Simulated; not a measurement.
How long does r²SCAN take for HfZrSe3?

The system is a crystal of composition HfZrSe3. A run at the r²SCAN level (10 atoms, 6×6×6 k mesh) needed 2.0 min, on 1 thread of an Intel Xeon Platinum 8259CL (Cascade Lake).

Cell: 10 atoms, space group R-3, edges of 7.482 Å, angles of 51.3°, 23.59 Å³ per atom. Single points with forces and stress, computed with an electronic-structure code. Settings: a 6×6×6 k mesh; no spin polarisation. Each one ran with 1 thread of an Intel Xeon Platinum 8259CL (Cascade Lake).

Method  Basis        Gap (eV)  Pressure (GPa)  Largest force (eV/Å)  Wall time  Notes
PBE     PAW, 420 eV  none      0.0             0.001                 6.2 min    also bands on a path, DOS, Bader charges, populations and fields on a grid
r²SCAN  PAW, 500 eV  none      −1.0            0.198                 2.0 min

No ratio is drawn from the two times, since the runs differ in settings.

The r²SCAN run was launched with:
    dft run input.yaml --threads 1 --pin off --max-ram 2560MiB --backend cpu --events-out ev --progress --plain --runs-dir out

Each time is the wall time of a single run on a host shared with other jobs, which makes it rough. The program was a development build of December 2026, and later builds may differ in speed. The results hold for the settings shown, and need not be converged.
